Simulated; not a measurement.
# The cost of calculations on Ga15PO24

The system is a supercell of composition Ga15PO24 with a charge of +2 per cell. A run at the HSE06 level (40 atoms, 1×1×1 shifted k mesh) finished in 31 s, on 8 threads of an Intel Xeon Platinum 8488C (Sapphire Rapids), building on an earlier run. Every run below took under a minute.

Cell: 40 atoms, edges of 5.399, 10.798 and 10.798 Å, angles of 55.9°, 10.06 Å³ per atom. Single points with forces, run with an electronic-structure code. Settings: a 1×1×1 shifted k mesh; no spin polarisation. Hardware for each run: 8 threads of an Intel Xeon Platinum 8488C (Sapphire Rapids).
- PBE (plane waves to 550 eV with PAW (an earlier set)): 5.1 s; gap 3.31 eV, largest force 0.004 eV/Å
- r²SCAN (plane waves to 500 eV with PAW (an earlier set)): 5.9 s; gap 3.93 eV, largest force 0.217 eV/Å
- HSE06 (plane waves to 420 eV with PAW (an earlier set); started from an earlier run; also populations and analysis of states): 31 s; gap 5.08 eV, largest force 0.457 eV/Å

No ratio to PBE is drawn for r²SCAN or HSE06, since the runs differ in settings. At one k point in this cell, the results of HSE06 may be off.

The HSE06 run was launched with `dft run input.yaml --threads 8 --pin off --max-ram 19783MiB --backend cpu --events-out ev --progress --plain --runs-dir out`.

Each time is the wall time of a single run on a host shared with other jobs, which makes it rough. The times of the program are those of a development build of December 2026. Gaps lie between the cell's highest filled and lowest empty level on the k mesh. The 1×1×1 mesh is coarse, and a denser one would cost more. The results hold for the settings shown, and need not be converged.
